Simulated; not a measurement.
# What PBE and CCSD(T) cost for C3H7FO

C3H7FO has 12 atoms, and is taken here with a charge of +1 and with spin multiplicity 2. A run at the CCSD(T)/def2-TZVPP level (253 basis functions) took 14 s, on one NVIDIA H100 GPU and 2 threads of an AMD EPYC 7R13 (Zen 3). Every run below took under a minute.

Neighbour distances include: C–F 1.39 Å, C–O 1.41 Å, C–C 1.51 Å, O–H 0.96 Å. Single points, run with an electronic-structure code. Settings: unrestricted.

| Method | Basis | Energy (hartree) | Correlation energy (hartree) | Wall time | Hardware | Notes |
| --- | --- | --- | --- | --- | --- | --- |
| PBE-D4 | def2-TZVPP (253 functions) | −293.01598 | – | 8.5 s | 2 threads, AMD EPYC 7R13 (Zen 3) |  |
| r²SCAN-D4 | def2-TZVPP (253 functions) | −293.19291 | – | 13 s | 2 threads, AMD EPYC 7R13 (Zen 3) |  |
| B3LYP-D4 | def2-TZVPP (253 functions) | −293.35084 | – | 11 s | 2 threads, AMD EPYC 7R13 (Zen 3) |  |
| PBE0-D4 | def2-TZVPP (253 functions) | −293.02020 | – | 9.1 s | 2 threads, AMD EPYC 7R13 (Zen 3) |  |
| ωB97M-V | def2-TZVPP (253 functions) | −293.21518 | – | 27 s | 2 threads, AMD EPYC 7R13 (Zen 3) |  |
| B2PLYP | def2-TZVPP (253 functions) | −293.11170 | – | 14 s | 2 threads, AMD EPYC 7R13 (Zen 3) | 5 frozen orbitals |
| MP2 | def2-QZVPP (495 functions) | −292.78360 | −1.02403 | 4.1 s | 1 × NVIDIA H100 + 2 threads, AMD EPYC 7R13 (Zen 3) | 5 frozen orbitals |
| CCSD(T) | def2-TZVPP (253 functions) | −292.78615 | −1.03989 | 14 s | 1 × NVIDIA H100 + 2 threads, AMD EPYC 7R13 (Zen 3) | 5 frozen orbitals |

No ratio to PBE-D4/def2-TZVPP is drawn for the higher levels, because of different hardware or settings or searches for a lower state.

The CCSD(T)/def2-TZVPP run was launched with `dft run in.yaml --threads 2 --pin off --events-out ev --progress --plain --max-ram 22528MiB --backend cuda --devices 0, --max-vram 18GiB`.

Times are wall-clock times, each measured once on a shared host, where other jobs can slow it. Other jobs may have used the GPU too. The times of the program are those of a development build of December 2026. Unless noted, its times include a search for a lower state from other starts. Results belong to these settings; their convergence is not shown here.
